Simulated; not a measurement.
# C6H5Cl3Ti: results and run times by method

C6H5Cl3Ti (SMILES [Cl][Ti]([Cl])([Cl])[c]1ccccc1) has 15 atoms, and is taken here as neutral and with spin multiplicity 1. A run at the CCSD(T)/def2-TZVPP level (446 basis functions) needed 47 s, on one NVIDIA H100 GPU and 4 threads of an AMD EPYC 7R13 (Zen 3). Every run below took under a minute.

Neighbour distances: Ti–Cl 2.18 Å, Ti–C 2.02 Å, C–C 1.39 to 1.40 Å, C–H 1.08 Å. Single points, computed with an electronic-structure code. Each one ran with one NVIDIA H100 GPU and 4 threads of an AMD EPYC 7R13 (Zen 3).

| Method | Basis | Energy (hartree) | Correlation energy (hartree) | HOMO–LUMO gap (eV) | Dipole (D) | Wall time | Notes |
| --- | --- | --- | --- | --- | --- | --- | --- |
| LDA | def2-TZVPP (446 functions) | −2453.45010 | – | 2.83 | – | 2.9 s |  |
| BLYP-D4 | def2-TZVPP (446 functions) | −2462.03403 | – | 2.81 | – | 3.8 s |  |
| B97M-V | def2-TZVPP (446 functions) | −2461.51047 | – | 3.11 | – | 4.0 s |  |
| r²SCAN-D4 | def2-TZVPP (446 functions) | −2461.81872 | – | 3.10 | 3.11 | 4.5 s | also forces |
| HSE06-D4 | def2-TZVPP (446 functions) | −2461.08544 | – | 3.95 | – | 3.8 s |  |
| PBE0-D4 | def2-TZVPP (446 functions) | −2461.13040 | – | 4.71 | – | 3.8 s |  |
| r²SCANh-D4 | def2-TZVPP (446 functions) | −2461.78483 | – | 3.81 | – | 5.5 s |  |
| B2PLYP | def2-TZVPP (446 functions) | −2461.29946 | – | – | – | 4.9 s | 26 frozen orbitals |
| MP2 | def2-QZVPP (795 functions) | −2459.49808 | −2.09905 | – | – | 9.0 s | 26 frozen orbitals |
| RPA@PBE | def2-TZVPP (446 functions) | −2460.25792 | −3.07443 | – | – | 6.5 s | 26 frozen orbitals |
| CCSD(T) | def2-TZVPP (446 functions) | −2459.44197 | −2.10540 | – | – | 47 s | 26 frozen orbitals |

No ratio to LDA/def2-TZVPP is drawn for the higher levels, because of different settings or a GPU on a shared host.

The CCSD(T)/def2-TZVPP run was launched with `dft run in.yaml --threads 4 --pin off --events-out ev --progress --plain --max-ram 46080MiB --backend cuda --devices 0, --max-vram 37GiB`.

Each time is the wall time of a single run on a shared host, where other jobs can slow it. Other jobs may have used the GPU too. The times of the program are those of a development build of December 2026. Unless noted, its times include a search for a lower state from other starts. Results belong to these settings; their convergence is not shown here.
